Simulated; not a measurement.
InAs3N4: results and run times by method

The system is a crystal of composition InAs3N4. A relaxation of cell and atoms at the r²SCAN+rVV10 level (8 atoms, 4×4×8 k mesh) needed 30 s, on 4 threads of an Arm Neoverse V2.

Starting cell: 8 atoms, space group Cmmm, edges of 5.601, 5.601 and 3.248 Å, angles of 90°, 90° and 109.7°, 11.99 Å³ per atom. Relaxation of cell and atoms, computed with an electronic-structure code. Settings: plane waves to 500 eV with PAW; a 4×4×8 k mesh; no spin polarisation. r²SCAN+rVV10 took 30 s on 4 threads of an Arm Neoverse V2. Result: relaxed volume 12.09 Å³/atom, no gap.

Starting cell: 8 atoms, space group Cmmm, edges of 6.210, 6.210 and 3.615 Å, angles of 90°, 90° and 109.7°, 16.41 Å³ per atom. Relaxation of cell and atoms, run with an electronic-structure code. Settings: plane waves to 420 eV with PAW; a 4×4×6 k mesh; no spin polarisation. PBEsol took 21 s on 4 threads of an Arm Neoverse V2. Result: relaxed volume 11.99 Å³/atom, no gap.

The r²SCAN+rVV10 run was launched with:
    dft run input.yaml --threads 4 --pin off --max-ram 4608MiB --backend cpu --events-out ev --progress --plain --runs-dir out

Times are wall-clock times, each measured once on a host shared with other jobs, which makes it rough. The times of the program are those of a development build of December 2026. Results belong to these settings; their convergence is not shown here.
